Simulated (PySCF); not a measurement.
What TPSS and B3LYP cost for C2H10ClOSi2

C2H10ClOSi2 (SMILES CC[SiH](Cl)[OH+][SiH3]) has 16 atoms, and is taken here with a charge of +1 and with spin multiplicity 1. A run at the B3LYP-D3(BJ)/def2-TZVP level (264 basis functions) needed 31 s in PySCF, on 1 thread of an AMD EPYC. Every run below took under a minute.

Neighbour distances include: Si–Cl 2.03 Å, Si–O 1.82 Å, Si–C 1.84 Å, C–C 1.53 Å. Single points, computed with PySCF 2.14.0 (with in-house routines). Settings: density fitting. Each run used 1 thread of an AMD EPYC.

Method        Basis                      Energy (hartree)  HOMO–LUMO gap (eV)  Wall time  Notes
TPSS-D3(BJ)   6-31+G* (140 functions)    −1196.53616       5.42                23 s
B3LYP-D3(BJ)  def2-TZVP (264 functions)  −1196.76530       7.42                31 s       continuum solvent, water
HSE06         cc-pVDZ (146 functions)    −1195.96721       6.67                31 s

No ratio to TPSS-D3(BJ)/6-31+G* is drawn for B3LYP-D3(BJ)/def2-TZVP or HSE06/cc-pVDZ, since the runs differ in settings.

Each time is the wall time of a single run on a host shared with other jobs, which makes it rough. Results belong to these settings; their convergence is not shown here.
